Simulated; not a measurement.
# What BLYP and CCSD(T) cost for C2H4O2Si

C2H4O2Si (SMILES O=C1OC1[SiH3]) has 9 atoms, and is taken here as neutral and with spin multiplicity 1. A run at the CCSD(T)/def2-TZVPP level (222 basis functions) needed 2.5 min, on 2 threads of an Arm Neoverse V1. Every run below took under five minutes.

Neighbour distances include: Si–C 1.88 Å, C–O 1.18 to 1.54 Å, C–C 1.45 Å, Si–H 1.48 Å. Single points, run with an electronic-structure code. Each one ran with 2 threads of an Arm Neoverse V1.

| Method | Basis | Energy (hartree) | Correlation energy (hartree) | HOMO–LUMO gap (eV) | Dipole (D) | Wall time | Notes |
| --- | --- | --- | --- | --- | --- | --- | --- |
| BLYP-D4 | def2-TZVPP (222 functions) | −518.57126 | – | 5.25 | – | 2.9 s |  |
| revPBE-D4 | def2-TZVPP (222 functions) | −518.50583 | – | 5.26 | – | 3.1 s |  |
| B97M-V | def2-TZVPP (222 functions) | −518.48994 | – | 5.93 | – | 12 s |  |
| r²SCAN-D4 | def2-TZVPP (222 functions) | −518.46486 | – | 5.81 | 3.20 | 6.5 s | also forces |
| HSE06-D4 | def2-TZVPP (222 functions) | −518.21845 | – | 7.03 | – | 4.4 s |  |
| PBE0-D4 | def2-TZVPP (222 functions) | −518.23627 | – | 7.82 | – | 4.1 s |  |
| r²SCAN0-D4 | def2-TZVPP (222 functions) | −518.42240 | – | 8.19 | – | 6.5 s |  |
| B2PLYP | def2-TZVPP (222 functions) | −518.32189 | – | – | – | 7.5 s | 9 frozen orbitals |
| MP2 | def2-QZVPP (418 functions) | −517.75228 | −0.96501 | – | – | 28 s | 9 frozen orbitals |
| RPA@PBE | def2-TZVPP (222 functions) | −518.13808 | −1.43810 | – | – | 7.0 s | 9 frozen orbitals |
| CCSD(T) | def2-TZVPP (222 functions) | −517.73141 | −0.96314 | – | – | 2.5 min | 9 frozen orbitals |

On like hardware and at like settings, B2PLYP/def2-TZVPP took about 2.6 times as long as BLYP-D4/def2-TZVPP, RPA@PBE/def2-TZVPP about 2.5 times and CCSD(T)/def2-TZVPP about 53 times. No ratio to BLYP-D4/def2-TZVPP is drawn for r²SCAN-D4/def2-TZVPP or MP2/def2-QZVPP, since the runs differ in settings.

The CCSD(T)/def2-TZVPP run was launched with `dft run in.yaml --threads 2 --pin off --events-out ev --progress --plain --max-ram 4352MiB`.

Each time is the wall time of a single run on a host shared with other jobs, which makes it rough. The program was a development build of December 2026, and later builds may differ in speed. Unless noted, its times include a search for a lower state from other starts. Results belong to these settings; their convergence is not shown here.
